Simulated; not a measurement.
# Yb2Ge: results and run times by method

The system is a crystal of composition Yb2Ge. A run at the r²SCAN level (6 atoms, 6×6×6 k mesh) finished in 25 s, on 1 thread of an Intel Xeon 6975P-C (Granite Rapids).

Starting cell: 12 atoms, space group Pnma, edges of 7.288, 4.783 and 9.045 Å, angles of 90°, 26.27 Å³ per atom. Relaxation of cell and atoms, run with an electronic-structure code. Settings: plane waves to 420 eV with PAW; a 6×6×4 k mesh; no spin polarisation. PBE took 89 s on 3 threads of an Intel Xeon 6975P-C (Granite Rapids). Result: relaxed volume 26.28 Å³/atom, no gap.

Another cell: 6 atoms, space group P6_3/mmc, edges of 5.094, 5.094 and 6.667 Å, angles of 90°, 90° and 120°, 24.98 Å³ per atom. Single point with forces and stress, computed with an electronic-structure code. Settings: plane waves to 500 eV with PAW; a 6×6×6 k mesh; no spin polarisation. r²SCAN took 25 s on 1 thread of an Intel Xeon 6975P-C (Granite Rapids). Result: no gap, pressure −1.4 GPa.

The r²SCAN run was launched with `dft run input.yaml --threads 1 --pin off --max-ram 2560MiB --backend cpu --events-out ev --progress --plain --runs-dir out`.

Times are wall-clock times, each measured once on a host shared with other jobs, which makes it rough. The program was a development build of December 2026, and later builds may differ in speed. Results belong to these settings; their convergence is not shown here.
